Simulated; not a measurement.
# Sn2Cl4: results and run times by method

Sn2Cl4 has 6 atoms, and is taken here as neutral and with spin multiplicity 1. A run at the CCSD(T)/def2-SVP level (124 basis functions) took 13 s, on 4 threads of an Arm Neoverse V2, building on an earlier run. Every run below took under a minute.

Neighbour distances: Sn–Sn 3.13 Å, Sn–Cl 2.73 Å. Single points, computed with an electronic-structure code. Settings: no search from other starts; core potential; started from an earlier run. Each one ran with 4 threads of an Arm Neoverse V2.

| Method | Basis | Energy (hartree) | Correlation energy (hartree) | HOMO–LUMO gap (eV) | Wall time | Notes |
| --- | --- | --- | --- | --- | --- | --- |
| PBE-D4 | def2-TZVP (248 functions) | −2268.96292 | – | 3.28 | 3.8 s | also forces |
| r²SCAN-D4 | def2-TZVP (248 functions) | −2269.73834 | – | 3.74 | 8.0 s |  |
| PBE0-D4 | def2-TZVP (248 functions) | −2269.10825 | – | 5.31 | 7.0 s |  |
| ωB97M-V | def2-TZVP (248 functions) | −2269.51328 | – | 9.24 | 19 s |  |
| ωB97X-V | def2-TZVP (248 functions) | −2269.36567 | – | 9.46 | 15 s |  |
| CCSD(T) | def2-SVP (124 functions) | −2265.11093 | −0.79557 | – | 13 s | 28 frozen orbitals |

No ratio to PBE-D4/def2-TZVP is drawn for the higher levels, since the runs differ in settings.

The CCSD(T)/def2-SVP run was launched with `dft run in.yaml --threads 4 --pin off --events-out ev --progress --plain --max-ram 4787MiB`.

Times are wall-clock times, each measured once on a shared host, where other jobs can slow it. The times of the program are those of a development build of December 2026. Results belong to these settings; their convergence is not shown here.
